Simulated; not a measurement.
KYP2O7 at 2 levels of theory: results, times and hardware

The system is a periodic cell of composition KYP2O7. A run at the r²SCAN level (22 atoms, 5×5×2 k mesh) finished in 49 s, on 1 thread of an Intel Xeon 6975P-C (Granite Rapids). Every run below took under a minute.

Cell: 22 atoms, space group Cmcm, edges of 5.413, 5.413 and 12.137 Å, angles of 90°, 90° and 116.1°, 14.51 Å³ per atom. Single points with forces, stress, populations and field gradients, run with an electronic-structure code. Settings: a 5×5×2 k mesh; no spin polarisation. Each one ran with 1 thread of an Intel Xeon 6975P-C (Granite Rapids).

Method  Basis        Gap (eV)  Pressure (GPa)  Largest force (eV/Å)  Wall time
PBE     PAW, 420 eV  5.47      5.9             0.925                 27 s
r²SCAN  PAW, 500 eV  6.09      1.7             0.283                 49 s

No cost ratio is given, since the runs differ in settings.

The r²SCAN run was launched with:
    dft run input.yaml --threads 1 --pin off --max-ram 2560MiB --backend cpu --events-out ev --progress --plain --runs-dir out

Times are wall-clock times, each measured once on a host shared with other jobs, which makes it rough. The times of the program are those of a development build of December 2026. Gaps are read on the k mesh, which can miss the band edges. The results hold for the settings shown, and need not be converged.
